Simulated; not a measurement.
# GeNH3Se: results and run times by method

GeNH3Se (SMILES [NH2][GeH]=[Se]) has 6 atoms, and is taken here as neutral and with spin multiplicity 1. A run at the CCSD(T)/def2-TZVP level (145 basis functions) finished in 40 s, on 2 threads of an Arm Neoverse V1. Every run below took under a minute.

Neighbour distances: Ge–Se 2.15 Å, Ge–N 1.79 Å, Ge–H 1.54 Å, N–H 1.01 Å. Single points, computed with an electronic-structure code. Each one ran with 2 threads of an Arm Neoverse V1.
- PBE0 (def2-TZVPD, 175 functions; also forces): 6.3 s; energy −4534.56671 hartree, HOMO–LUMO gap 4.76 eV, dipole 4.17 D
- CCSD(T) (def2-TZVP, 145 functions; 19 frozen orbitals): 40 s; energy −4532.22667 hartree, correlation energy −0.75667 hartree

No ratio is drawn from the two times, since the runs differ in settings.

Another geometry was used too. Neighbour distances: Ge–Se 2.17 Å, Ge–N 1.78 Å, Ge–H 1.54 Å, N–H 1.01 Å. Single point, run with an electronic-structure code. Settings: def2-SVP (93 functions); no search from other starts. r²SCAN-D4 took 1.4 s on 2 threads of an Arm Neoverse V1. Result: energy −4534.51041 hartree.

The CCSD(T)/def2-TZVP run was launched with `dft run input.yaml --threads 2 --pin off --max-ram 4350MiB --events-out events.jsonl --progress --plain --runs-dir runs`.

Each time is the wall time of a single run on a shared host, where other jobs can slow it. The times of the program are those of a development build of December 2026. Unless noted, its times include a search for a lower state from other starts. Results belong to these settings; their convergence is not shown here.
